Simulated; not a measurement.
# How long does ωB97M-V take for GeSiH5SF?

GeSiH5SF (SMILES F[SiH2][S][GeH3]) has 9 atoms, and is taken here as neutral and with spin multiplicity 3, which need not be its ground state. A run at the ωB97M-V/def2-SVP level (107 basis functions) finished in 2.0 min, on 4 threads of an Arm Neoverse V1.

Neighbour distances include: Ge–S 2.24 Å, Si–S 2.11 Å, Si–F 1.60 Å, Ge–H 1.53 to 1.54 Å. Single point with forces, computed with an electronic-structure code. Settings: cc-pVDZ (102 functions); unrestricted. B97 took 12 s on 4 threads of an Arm Neoverse V1. Result: energy −2867.16094 hartree, dipole 2.31 D.

Another geometry was used too. Neighbour distances include: Ge–S 2.43 Å, Si–S 1.95 Å, Si–F 1.80 Å, Ge–H 1.43 to 1.72 Å. The geometry need not be a minimum. Single point with forces, run with an electronic-structure code. Settings: def2-SVP (107 functions); unrestricted. ωB97M-V took 2.0 min on 4 threads of an Arm Neoverse V1. Result: energy −2866.62286 hartree, dipole 3.24 D.

The ωB97M-V/def2-SVP run was launched with `dft run in.yaml --threads 4 --pin off --events-out ev --progress --plain --max-ram 10444MiB`.

Times are wall-clock times, each measured once on a host shared with other jobs, which makes it rough. The program was a development build of December 2026, and later builds may differ in speed. Unless noted, its times include a search for a lower state from other starts. Results belong to these settings; their convergence is not shown here.
